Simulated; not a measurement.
# AlN2H2 at 3 levels of theory: results, times and hardware

AlN2H2 (SMILES [NH2+]=[N][Al]) has 5 atoms, and is taken here with a charge of +1 and with spin multiplicity 1. A run at the CCSD(T)/def2-TZVPP level (132 basis functions) needed 16 s, on 1 thread of an Arm Neoverse V1. Every run below took under a minute.

Neighbour distances: Al–N 1.79 Å, N–N 1.25 Å, N–H 1.03 Å. Single points, run with an electronic-structure code. Each one ran with 1 thread of an Arm Neoverse V1.
- r²SCAN-D4 (def2-SVP, 56 functions; no search from other starts): 1.2 s; energy −352.54934 hartree
- HF (STO-3G, 21 functions): 0.10 s; energy −347.43490 hartree

No ratio is drawn from the two times, since the runs differ in settings.

Another geometry was used too. Neighbour distances: Al–N 2.04 Å, N–N 1.22 Å, N–H 1.04 Å. Single point, computed with an electronic-structure code. Settings: def2-TZVPP (132 functions). CCSD(T) (7 frozen orbitals) took 16 s on 1 thread of an Arm Neoverse V1. Result: energy −352.21343 hartree, correlation energy −0.48189 hartree.

The CCSD(T)/def2-TZVPP run was launched with `dft run input.yaml --threads 1 --pin off --max-ram 2610MiB --events-out events.jsonl --progress --plain --runs-dir runs`.

Each time is the wall time of a single run on a host shared with other jobs, which makes it rough. The program was a development build of December 2026, and later builds may differ in speed. Unless noted, its times include a search for a lower state from other starts. The results hold for the settings shown, and need not be converged.
